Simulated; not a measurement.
# Timings for LiSiNH2Te: r²SCAN, CCSD(T) and more

LiSiNH2Te (SMILES N[Si]1=[Te+][Li-]1) has 6 atoms, and is taken here as neutral and with spin multiplicity 1. A run at the CCSD(T)/def2-TZVP level (144 basis functions) finished in 49 s, on 1 thread of an Arm Neoverse V2.

Neighbour distances include: Si–Te 2.49 Å, Li–Te 2.57 Å, Si–N 1.72 Å, Li–Si 2.55 Å. Single points, run with an electronic-structure code. Each run used 1 thread of an Arm Neoverse V2.

| Method | Basis | Energy (hartree) | Wall time | Notes |
| --- | --- | --- | --- | --- |
| r²SCAN-D4 | def2-SVP (77 functions) | −620.97008 | 2.0 s | no search from other starts; core potential |
| HF | STO-3G (48 functions) | −6895.07623 | 0.44 s |  |

No cost ratio is given, since the runs differ in settings.

Another geometry was used too. Neighbour distances include: Si–Te 2.50 Å, Li–Te 2.56 Å, Si–N 1.73 Å, Li–Si 2.46 Å. Single point, run with an electronic-structure code. Settings: def2-TZVP (144 functions); core potential. CCSD(T) (10 frozen orbitals) took 49 s on 1 thread of an Arm Neoverse V2. Result: energy −619.94815 hartree, correlation energy −0.83793 hartree.

The CCSD(T)/def2-TZVP run was launched with `dft run input.yaml --threads 1 --pin off --max-ram 2610MiB --events-out events.jsonl --progress --plain --runs-dir runs`.

Times are wall-clock times, each measured once on a shared host, where other jobs can slow it. The times of the program are those of a development build of December 2026. Unless noted, its times include a search for a lower state from other starts. The results hold for the settings shown, and need not be converged.
